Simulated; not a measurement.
# What HF and r²SCAN cost for GeSi2NH7O

GeSi2NH7O (SMILES O[SiH2][N]([SiH3])[GeH]) has 12 atoms, and is taken here as neutral and with spin multiplicity 1. A run at the r²SCAN-D4/def2-SVP level (131 basis functions) needed 3.9 s, on 2 threads of an Arm Neoverse V2.

Neighbour distances include: Ge–N 1.86 Å, Si–O 1.64 Å, Si–N 1.73 to 1.74 Å, Ge–H 1.68 Å. Single points, run with an electronic-structure code. Each one ran with 2 threads of an Arm Neoverse V2.

| Method | Basis | Energy (hartree) | HOMO–LUMO gap (eV) | Wall time | Notes |
| --- | --- | --- | --- | --- | --- |
| r²SCAN-D4 | def2-SVP (131 functions) | −2789.55636 | 2.76 | 3.9 s | no search from other starts |
| HF | STO-3G (53 functions) | −2754.62846 | – | 0.36 s |  |

No cost ratio is given, since the runs differ in settings.

The r²SCAN-D4/def2-SVP run was launched with `dft run input.yaml --threads 2 --pin off --max-ram 6090MiB --events-out events.jsonl --progress --plain --runs-dir runs`.

Each time is the wall time of a single run on a host shared with other jobs, which makes it rough. The program was a development build of December 2026, and later builds may differ in speed. Unless noted, its times include a search for a lower state from other starts. Results belong to these settings; their convergence is not shown here.
